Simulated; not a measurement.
What PBE and CCSD(T) cost for C5H11B9O3Re

C5H11B9O3Re has 29 atoms, and is taken here with a charge of −1 and with spin multiplicity 1. A run at the CCSD(T)/def2-SVP level (325 basis functions) took 37 s, on one NVIDIA H100 GPU and 2 threads of an AMD EPYC 7R13 (Zen 3), building on an earlier run.

Neighbour distances include: Re–C 1.92 to 2.36 Å, Re–B 2.37 to 2.41 Å, C–O 1.17 to 1.18 Å, C–C 1.62 Å. Single points, run with an electronic-structure code. Settings: no search from other starts; core potential; started from an earlier run. Each one ran with one NVIDIA H100 GPU and 2 threads of an AMD EPYC 7R13 (Zen 3).

Method     Basis                      Energy (hartree)  Correlation energy (hartree)  HOMO–LUMO gap (eV)  Wall time  Notes
PBE-D4     def2-SVP (325 functions)   −723.96645        –                             3.79                4.0 s
r²SCAN-D4  def2-TZVP (633 functions)  −725.12300        –                             4.08                5.5 s      density fitting
HF         def2-TZVP (633 functions)  −720.42774        –                             10.27               2.7 s      density fitting
PBE0-D4    def2-SVP (325 functions)   −723.95985        –                             5.59                3.3 s
MP2        def2-TZVP (633 functions)  −723.51652        −3.08849                      –                   6.0 s      17 frozen orbitals
CCSD(T)    def2-SVP (325 functions)   −722.38428        −2.69270                      –                   37 s       17 frozen orbitals

No ratio to PBE-D4/def2-SVP is drawn for the higher levels, because of different settings or a start from an earlier run.

The CCSD(T)/def2-SVP run was launched with:
    dft run in.yaml --threads 2 --pin off --events-out ev --progress --plain --max-ram 22528MiB --backend cuda --devices 0, --max-vram 18GiB

Times are wall-clock times, each measured once on a host shared with other jobs, which makes it rough. Other jobs may have used the GPU too. The times of the program are those of a development build of December 2026. Results belong to these settings; their convergence is not shown here.
